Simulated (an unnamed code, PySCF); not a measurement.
# The cost of calculations on C6H9B

C6H9B (SMILES C=CB(C=C)C=C) has 16 atoms, and is taken here as neutral and with spin multiplicity 1. A run at the CCSD(T)/def2-TZVPP level (343 basis functions) finished in 26 s in the unnamed code, on one NVIDIA H100 GPU and 2 threads of an AMD EPYC 7R13 (Zen 3).

Neighbour distances: C–C 1.34 Å, B–C 1.56 Å, C–H 1.09 Å. Single points, run with the unnamed code. Each run used one NVIDIA H100 GPU and 2 threads of an AMD EPYC 7R13 (Zen 3).

| Method | Basis | Energy (hartree) | Correlation energy (hartree) | HOMO–LUMO gap (eV) | Dipole (D) | Wall time | Notes |
| --- | --- | --- | --- | --- | --- | --- | --- |
| BLYP-D4 | def2-TZVPP (343 functions) | −258.84153 | – | 3.64 | – | 24 s |  |
| revPBE-D4 | def2-TZVPP (343 functions) | −258.90078 | – | 3.68 | – | 22 s |  |
| B97M-V | def2-TZVPP (343 functions) | −258.96188 | – | 4.06 | – | 21 s |  |
| r²SCAN-D4 | def2-TZVPP (343 functions) | −258.77357 | – | 4.01 | 0.10 | 23 s | also forces |
| HSE06-D4 | def2-TZVPP (343 functions) | −258.59859 | – | 4.80 | – | 19 s |  |
| PBE0-D4 | def2-TZVPP (343 functions) | −258.61534 | – | 5.57 | – | 19 s |  |
| r²SCANh-D4 | def2-TZVPP (343 functions) | −258.76324 | – | 4.72 | – | 20 s |  |
| PBE-QIDH | def2-TZVPP (343 functions) | −258.56036 | – | – | – | 24 s | 7 frozen orbitals |
| MP2 | def2-QZVPP (669 functions) | −258.31121 | −1.12382 | – | – | 21 s | 7 frozen orbitals |
| RPA@PBE | def2-TZVPP (343 functions) | −258.88226 | −1.77130 | – | – | 19 s | 7 frozen orbitals |
| CCSD(T) | def2-TZVPP (343 functions) | −258.34517 | −1.16911 | – | – | 26 s | 7 frozen orbitals |

No ratio to BLYP-D4/def2-TZVPP is drawn for the higher levels, because of different settings or a GPU on a shared host. A busy host probably lengthened these runs.

Neighbour distances: C–C 1.34 Å, B–C 1.56 Å, C–H 1.09 Å. NMR calculations, computed with PySCF 2.14.0 (with in-house routines). Settings: pcSseg-2 (378 functions); density fitting. Each run used 1 thread of an AMD EPYC 9R45 (Zen 5).

| Method | Mean C shielding (ppm) | Mean H shielding (ppm) | HOMO–LUMO gap (eV) |
| --- | --- | --- | --- |
| KT3 | 43.9 | 24.73 | 3.70 |
| B97-2 | 37.1 | 24.55 | 5.30 |

The CCSD(T)/def2-TZVPP run was launched with `dft run in.yaml --threads 2 --pin off --events-out ev --progress --plain --max-ram 32768MiB --backend cuda --devices 0, --max-vram 18GiB`.

Times are wall-clock times, each measured once on a host shared with other jobs, which makes it rough. Other jobs may have used the GPU too. The times of the unnamed code are those of a development build of December 2026. Unless noted, its times include a search for a lower state from other starts. The results hold for the settings shown, and need not be converged.
